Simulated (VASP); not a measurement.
# TiB2 in VASP: a series of runs, part 3 of 3

VASP 6.6.1. The steps go on from the part before.

## 5. Phonons, PBEsol

File INCAR:

```
ALGO = Normal
EDIFF = 1E-8
ENCUT = 520
GGA = PS
IBRION = 8
ISIF = 2
ISMEAR = -1
LASPH = T
LCHARG = F
LREAL = F
LWAVE = F
NELM = 100
NSW = 1
PREC = Accurate
SIGMA = 0.05
```

File KPOINTS:

```
k-points
0
Gamma
  8 8 8
```

File POSCAR:

```
TiB2
1.0
    3.0292000000      0.0000000000      0.0000000000
   -1.5146000000      2.6233641531      0.0000000000
    0.0000000000      0.0000000000      3.2284000000
Ti B
1 2
Direct
    0.0000000000      0.0000000000      0.0000000000
    0.6666666667      0.3333333333      0.5000000000
    0.3333333333      0.6666666667      0.5000000000
```

Potentials or basis: VASP PAW PBE potentials, release 64 (Ti_sv, B).

Started as:

```
$ cat potpaw_PBE.64/Ti_sv/POTCAR potpaw_PBE.64/B/POTCAR > POTCAR
$ mpirun -np 1 vasp_std > vasp.out
```

OUTCAR:

```text
EDIFF = 1E-8
   ENCUT = 520
   GGA = PS
   IBRION = 8
   ISIF = 2
   ISMEAR = -1
   LASPH = T
   LREAL = F
   NELM = 100
   NSW = 1
   PREC = Accurate

 ion  position               nearest neighbor table
   1  0.000  0.000  0.000-   2 2.38   3 2.38   2 2.38   3 2.38   3 2.38   3 2.38   2 2.38   2 2.38
                             2 2.38   2 2.38   3 2.38   3 2.38
   2  0.667  0.333  0.500-   3 1.75   3 1.75   3 1.75   1 2.38   1 2.38   1 2.38   1 2.38   1 2.38
                             1 2.38
   3  0.333  0.667  0.500-   2 1.75   2 1.75   2 1.75   1 2.38   1 2.38   1 2.38   1 2.38   1 2.38
                             1 2.38

  LATTYP: Found a hexagonal cell.
 ALAT       =     3.0292000000
 C/A-ratio  =     1.0657599366

  Lattice vectors:

 A1 = (   3.0292000000,   0.0000000000,   0.0000000000)
 A2 = (  -1.5146000000,   2.6233641531,   0.0000000000)
 A3 = (   0.0000000000,   0.0000000000,   3.2284000000)

Analysis of symmetry for initial positions (statically):
=====================================================================
 Subroutine PRICEL returns:
 Original cell was already a primitive cell.

 Routine SETGRP: Setting up the symmetry group for a
 hexagonal supercell.

 Subroutine GETGRP returns: Found 24 space group operations
 (whereof 24 operations were pure point group operations)
 out of a pool of 24 trial point group operations.

The static configuration has the point symmetry D_6h.

Analysis of symmetry for dynamics (positions and initial velocities):
=====================================================================
 Subroutine PRICEL returns:
 Original cell was already a primitive cell.

[... 602 lines left out ...]
[... ionic steps 8 to 8 ...]

--------------------------------------- Ionic step        9  -------------------------------------------

 Free energy of the ion-electron system (eV)
  ---------------------------------------------------
  ---------------------------------------------------
  free energy    TOTEN  =        -0.04458942 eV

  energy without entropy =       -0.04458941

------------------------ aborting loop because EDIFF is reached ----------------------------------------

 INTERNAL STRAIN TENSOR  FOR ION    2  DIRECTION 3   (eV/Angst):
 -----------------------------------------------------------------------------
    -0.00572 -0.00000  0.00000
     0.00000 -0.00572 -0.00000
     0.00000  0.00000  0.00799

 INTERNAL STRAIN TENSOR FOR ION    3 for displacements in x,y,z  (eV/Angst):
          X           Y           Z          XY          YZ          ZX
  --------------------------------------------------------------------------------
  x     0.00000    -0.00000     0.00000    -3.63537     0.00000     0.00000
  y    -3.63537     3.63537     0.00000     0.00000     0.00000     0.00000
  z     0.00000     0.00000     0.00000     0.00000     0.00000     0.00000

 SECOND DERIVATIVES (NOT SYMMETRIZED)
 ------------------------------------
               1X          1Y          1Z          2X          2Y          2Z          3X          3Y          3Z
  1X   -14.287403    0.000000    0.000000    7.143701    0.000000    0.000000    7.143701    0.000000    0.000000
  1Y     0.000000  -14.287403    0.000000    0.000000    7.143701    0.000000    0.000000    7.143701    0.000000
  1Z     0.000000    0.000000  -13.794607    0.000000   -0.000000    6.897303    0.000000   -0.000000    6.897303
  2X     7.137224    0.000000    0.000000  -19.261445    0.000000    0.000000   12.124221   -0.000000    0.000000
  2Y     0.000000    7.137224    0.000000    0.000000  -19.261445    0.000000    0.000000   12.124221    0.000000
  2Z     0.000000    0.000000    6.880973    0.000000   -0.000000   -9.418312    0.000000   -0.000000    2.537339
  3X     7.137224    0.000000    0.000000   12.124221   -0.000000    0.000000  -19.261445    0.000000    0.000000
  3Y     0.000000    7.137224    0.000000    0.000000   12.124221    0.000000    0.000000  -19.261445    0.000000
  3Z     0.000000    0.000000    6.880973    0.000000   -0.000000    2.537339    0.000000   -0.000000   -9.418312

 Eigenvectors and eigenvalues of the dynamical matrix
 ----------------------------------------------------

   1 f  =   26.636887 THz   167.364495 2PiTHz  888.510898 cm-1   110.161262 meV
             X         Y         Z           dx          dy          dz
      0.000000  0.000000  0.000000     0.000000   -0.000000    0.000000
      1.514600  0.874455  1.614200    -0.707107   -0.000001   -0.000000
     -0.000000  1.748909  1.614200     0.707107    0.000001    0.000000
[... 43 lines left out ...]
   9 f/i=    0.008252 THz     0.051849 2PiTHz    0.275256 cm-1     0.034127 meV
             X         Y         Z           dx          dy          dz
      0.000000  0.000000  0.000000     0.000000    0.000000   -0.829694
      1.514600  0.874455  1.614200     0.000000    0.000000   -0.394720
     -0.000000  1.748909  1.614200     0.000000    0.000000   -0.394720

--------------------------------------------------------------------------------------------------------

 ELASTIC MODULI CONTR FROM IONIC RELAXATION (kBar)
 Direction    XX          YY          ZZ          XY          YZ          ZX
 --------------------------------------------------------------------------------
 XX         -52.5935     52.5935      0.0000      0.0000      0.0000      0.0000
 YY          52.5935    -52.5935     -0.0000     -0.0000      0.0000      0.0000
 ZZ           0.0000     -0.0000     -0.0000     -0.0000      0.0000      0.0000
 XY           0.0000     -0.0000     -0.0000    -52.5935      0.0000      0.0000
 YZ           0.0000      0.0000      0.0000      0.0000      0.0000      0.0000
 ZX           0.0000      0.0000      0.0000      0.0000      0.0000      0.0000
 --------------------------------------------------------------------------------
```

stdout:

```text
POSCAR found type information on POSCAR TiB
 POSCAR found :  2 types and       3 ions
 scaLAPACK will be used
 -----------------------------------------------------------------------------
|                                                                             |
|                                                                             |
|     You enforced a specific xc type in the INCAR file but a different       |
|     I HOPE YOU KNOW WHAT YOU ARE DOING!                                     |
|                                                                             |
 -----------------------------------------------------------------------------

 LDA part: xc-table for (Slater+PW92), standard interpolation
 POSCAR, INCAR and KPOINTS ok, starting setup
 FFT: planning ... GRIDC
 FFT: planning ... GRID_SOFT
 FFT: planning ... GRID
 WAVECAR not read
 entering main loop
 Linear response reoptimize wavefunctions to high precision
 Linear response DOF=           4
 Linear response progress:
 first order change of Fermi-energy   0.83478E-03
 force on displaced ion       1 direction 1 : -14.287   0.000   0.000
 Linear response progress:
 first order change of Fermi-energy   0.23913E-02
 force on displaced ion       1 direction 3 :  -0.000   0.000 -13.795
 Linear response progress:
 first order change of Fermi-energy   0.10536E-03
 force on displaced ion       2 direction 1 : -19.261   0.000   0.000
 Linear response progress:
 first order change of Fermi-energy  -0.31704E-03
 force on displaced ion       2 direction 3 :  -0.000   0.000  -9.418
 Linear response finished
```

Wall time 3 min (1 thread of Intel Xeon Platinum 8488C (Sapphire Rapids), shared host); peak memory 0.27 GiB.

What came out:

* Highest phonon frequency at Γ, LO-TO splitting left out: 889 cm⁻¹

Phonon frequencies in cm⁻¹ (negative: imaginary):
```csv
q point,frequencies
"(0.000, 0.000, 0.000)",0 0 0 501 511 511 548 889 889
```

Caveat: the atoms weren't relaxed first, which shifts response properties; the PAW data sets were made with another functional, which shifts forces and pressure a little.

## 6. Elastic constants, PBEsol

File INCAR:

```
  PREC = Accurate
  ENCUT = 600
  EDIFF = 1E-8
  ISMEAR = -1
  SIGMA = 0.05
  LREAL = False
  LASPH = True
  NELM = 80
  ALGO = Normal
  ISIF = 3
  LWAVE = False
  LCHARG = False
  GGA = PS
  IBRION = 6
  NFREE = 2
  POTIM = 0.015
  NSW = 1
```

File KPOINTS:

```
Automatic mesh
0
Gamma
  8 8 8
```

POSCAR is that of step 5.

Potentials or basis: VASP PAW PBE potentials, release 64 (Ti_sv, B).

Started as:

```
$ cat potpaw_PBE.64/Ti_sv/POTCAR potpaw_PBE.64/B/POTCAR > POTCAR
$ mpirun -np 1 vasp_std > vasp.out
```

Wall time 5.2 min (1 thread of Intel Xeon Platinum 8488C (Sapphire Rapids), shared host); peak memory 0.26 GiB.

It converged, with:

```yaml
Voigt_bulk_modulus: 248 GPa
Highest_phonon_frequency_at_Γ_LO-TO_splitting_left_out: 888 cm⁻¹
```

Phonon frequencies in cm⁻¹ (negative: imaginary):
```
              q point                    frequencies
(0.000, 0.000, 0.000)  0 0 0 501 510 510 549 888 888
```

Elastic tensor in Voigt notation (GPa, in the Cartesian axes of the cell as first typed):
```
646  64  92   0   0   0
 64 646  92   0   0   0
 92  92 442   0   0   0
  0   0   0 259   0   0
  0   0   0   0 259   0
  0   0   0   0   0 291
```

Clamped-ion elastic tensor (GPa):
```
652  58  92   0   0   0
 58 652  92   0   0   0
 92  92 442   0   0   0
  0   0   0 259   0   0
  0   0   0   0 259   0
  0   0   0   0   0 297
```

On the elastic constants: the pressures along x, y and z are −3.6, −3.6 and −7.3 GPa, from OUTCAR's first "in kB" line. With IBRION = 6, VASP's tables follow a convention in which the nine constants of the upper-left block (C11, C12, …, C33) lack the cell's pressure, while stability, moduli and sound speeds follow from the slopes of stress against strain, which include it. So each of those nine had the mean of the pressures along its two axes added, and the others, such as C44, are unchanged. For a stress that isn't hydrostatic this is approximate, and the constants may still be off by about 3.6 GPa. That makes C11 646 GPa in place of 650, and the Voigt bulk modulus 248 GPa in place of 253.

Caveat: the cell is under stress, which shifts elastic constants; the PAW data sets were made with another functional, which shifts forces and pressure a little.
